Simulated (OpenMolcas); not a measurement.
# What BP86 and CCSD(T) cost for C2H4Te

C2H4Te (SMILES C=C[TeH]) has 7 atoms, and is taken here as neutral and with spin multiplicity 1. A run at the CCSD(T)/3-21G level (57 basis functions) finished in 6.0 s in OpenMolcas, on 1 thread of an Arm Neoverse V2.

Neighbour distances: C–Te 2.11 Å, C–C 1.32 Å, Te–H 1.64 Å, C–H 1.08 Å. Single points, run with OpenMolcas 26.06. Each run used 1 thread of an Arm Neoverse V2.
- BP86 (def2-SVP, 74 functions; core potential; also forces): 23 s; energy −346.65985 hartree, HOMO–LUMO gap 3.51 eV, dipole 0.47 D
- HF (def2-SVP, 74 functions; core potential; also forces): 4.8 s; energy −344.95217 hartree, HOMO–LUMO gap 10.72 eV, dipole 0.69 D
- PBE0 (def2-SVP, 74 functions; core potential; also forces): 22 s; energy −346.44069 hartree, HOMO–LUMO gap 5.36 eV, dipole 0.54 D
- B2PLYP (def2-TZVP, 136 functions; 6 frozen orbitals; core potential): 68 s; energy −346.37445 hartree
- MP2 (def2-SVP, 74 functions; 6 frozen orbitals; core potential; also forces): 7.8 s; energy −345.34310 hartree, correlation energy −0.39093 hartree
- CCSD(T) (3-21G, 57 functions; 20 frozen orbitals): 6.0 s; energy −6660.55137 hartree, correlation energy −0.26453 hartree

With matching settings and hardware, PBE0/def2-SVP took about as long as BP86/def2-SVP. No ratio to BP86/def2-SVP is drawn for B2PLYP/def2-TZVP, MP2/def2-SVP or CCSD(T)/3-21G, since the runs differ in settings.

The CCSD(T)/3-21G run was launched with `pymolcas test.input > test.log`.

Each time is the wall time of a single run on a shared host, where other jobs can slow it. The results hold for the settings shown, and need not be converged.
